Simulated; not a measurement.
# What HF and r²SCAN cost for C2H8BSi

C2H8BSi (SMILES B[Si+](C)C) has 12 atoms, and is taken here with a charge of +1 and with spin multiplicity 1. A run at the r²SCAN-D4/def2-SVP level (100 basis functions) took 1.6 s, on 2 threads of an Arm Neoverse V2. Every run below took under ten seconds.

Neighbour distances: Si–C 1.89 Å, B–Si 1.97 Å, C–H 1.09 Å, B–H 1.17 Å. Single points, computed with an electronic-structure code. Hardware for each run: 2 threads of an Arm Neoverse V2.

| Method | Basis | Energy (hartree) | Wall time | Notes |
| --- | --- | --- | --- | --- |
| r²SCAN-D4 | def2-SVP (100 functions) | −394.77009 | 1.6 s | no search from other starts |
| HF | STO-3G (32 functions) | −389.25284 | 0.12 s |  |

No ratio is drawn from the two times, since the runs differ in settings.

The r²SCAN-D4/def2-SVP run was launched with `dft run input.yaml --threads 2 --pin off --max-ram 4350MiB --events-out events.jsonl --progress --plain --runs-dir runs`.

Each time is the wall time of a single run on a host shared with other jobs, which makes it rough. The times of the program are those of a development build of December 2026. Unless noted, its times include a search for a lower state from other starts. The results hold for the settings shown, and need not be converged.
